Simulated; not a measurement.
The cost of calculations on Ti3

Ti3 has 3 atoms, and is taken here with a charge of +1 and with spin multiplicity 2. A run at the RPA@PBE/def2-TZVP level (135 basis functions) finished in 8.0 s, on 4 threads of an Intel Xeon at 2.5 GHz, building on an earlier run.

Neighbour distances: Ti–Ti 2.13 to 2.64 Å. Single points, run with an electronic-structure code. Settings: def2-TZVP (135 functions); unrestricted; no search from other starts; started from an earlier run. Each run used 4 threads of an Intel Xeon at 2.5 GHz.

Method     Energy (hartree)  Correlation energy (hartree)  Wall time  Notes
LDA        −2541.91256       –                             7.5 s
PBE-D4     −2547.34884       –                             10 s
B97M-V     −2547.32295       –                             62 s
r²SCAN-D4  −2547.88792       –                             32 s       also forces
HSE06-D4   −2547.32648       –                             19 s
PBE0-D4    −2547.34882       –                             24 s
PBE-QIDH   −2546.89787       –                             2.1 min    15 frozen orbitals
RPA@PBE    −2546.26362       −1.74062                      8.0 s      15 frozen orbitals

No ratio to PBE-D4 is drawn for the higher levels, because of different settings or a start from an earlier run. ⟨S²⟩ of the unrestricted determinant reaches 3.93, against 0.75 for a pure spin state.

The RPA@PBE run was launched with:
    dft run in.yaml --threads 4 --pin off --events-out ev --progress --plain --max-ram 3916MiB

Times are wall-clock times, each measured once on a host shared with other jobs, which makes it rough. The program was a development build of December 2026, and later builds may differ in speed. Results belong to these settings; their convergence is not shown here.
